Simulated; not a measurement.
# Ta24HO59: results and run times by method

The system is a supercell of composition Ta24HO59 with a charge of +1 per cell. A run at the HSE06 level (84 atoms, 1×1×1 k mesh) finished in 30 s, on one NVIDIA H100 GPU and 4 threads of an AMD EPYC 7R13 (Zen 3), building on an earlier run. Every run below took under a minute.

Cell: 84 atoms, edges of 13.272, 13.272 and 10.709 Å, angles of 90°, 90° and 50.9°, 17.42 Å³ per atom. Single points with forces, run with an electronic-structure code. Settings: a 1×1×1 k mesh; no spin polarisation. Each one ran with one NVIDIA H100 GPU and 4 threads of an AMD EPYC 7R13 (Zen 3).

| Method | Basis | Gap (eV) | Largest force (eV/Å) | Wall time | Notes |
| --- | --- | --- | --- | --- | --- |
| PBEsol | PAW (an earlier set), 420 eV | 3.11 | 0.010 | 14 s | started from an earlier run |
| r²SCAN | PAW (an earlier set), 500 eV | 3.59 | 0.131 | 8.6 s |  |
| HSE06 | PAW (an earlier set), 420 eV | 4.63 | 0.318 | 30 s | started from an earlier run; also populations and analysis of states |

No ratio to PBEsol is drawn for r²SCAN or HSE06, since the runs differ in settings. From PBEsol to HSE06 the gap goes from 3.11 to 4.63 eV.

Times are wall-clock times, each measured once on a host shared with other jobs, which makes it rough. Other jobs may have used the GPU too. The times of the program are those of a development build of December 2026. Gaps lie between the cell's highest filled and lowest empty level on the k mesh. Results belong to these settings; their convergence is not shown here.
